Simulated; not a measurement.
# The cost of calculations on LiSiNHCl

LiSiNHCl has 5 atoms, and is taken here as neutral and with spin multiplicity 1. A run at the CCSD(T)/def2-TZVPP level (148 basis functions) needed 26 s, on 1 thread of an Arm Neoverse V1. Every run below took under a minute.

Neighbour distances include: Si–Cl 2.35 Å, Si–N 1.67 Å, Li–Cl 2.26 Å, Li–Si 2.74 Å. Single points, computed with an electronic-structure code. Each run used 1 thread of an Arm Neoverse V1.

| Method | Basis | Energy (hartree) | Correlation energy (hartree) | HOMO–LUMO gap (eV) | Dipole (D) | Wall time | Notes |
| --- | --- | --- | --- | --- | --- | --- | --- |
| PBE0 | def2-TZVPD (152 functions) | −812.35916 | – | 5.40 | 3.82 | 5.4 s | also forces |
| CCSD(T) | def2-TZVPP (148 functions) | −811.65986 | −0.60255 | – | – | 26 s | 11 frozen orbitals |

No ratio is drawn from the two times, since the runs differ in settings.

Another geometry was used too. Neighbour distances include: Si–Cl 2.44 Å, Si–N 1.65 Å, Li–Cl 2.16 Å, Li–Si 2.67 Å. Single point, computed with an electronic-structure code. Settings: def2-SVP (64 functions); no search from other starts. r²SCAN-D4 took 2.1 s on 1 thread of an Arm Neoverse V1. Result: energy −812.29301 hartree.

The CCSD(T)/def2-TZVPP run was launched with `dft run input.yaml --threads 1 --pin off --max-ram 2610MiB --events-out events.jsonl --progress --plain --runs-dir runs`.

Times are wall-clock times, each measured once on a shared host, where other jobs can slow it. The times of the program are those of a development build of December 2026. Unless noted, its times include a search for a lower state from other starts. The results hold for the settings shown, and need not be converged.
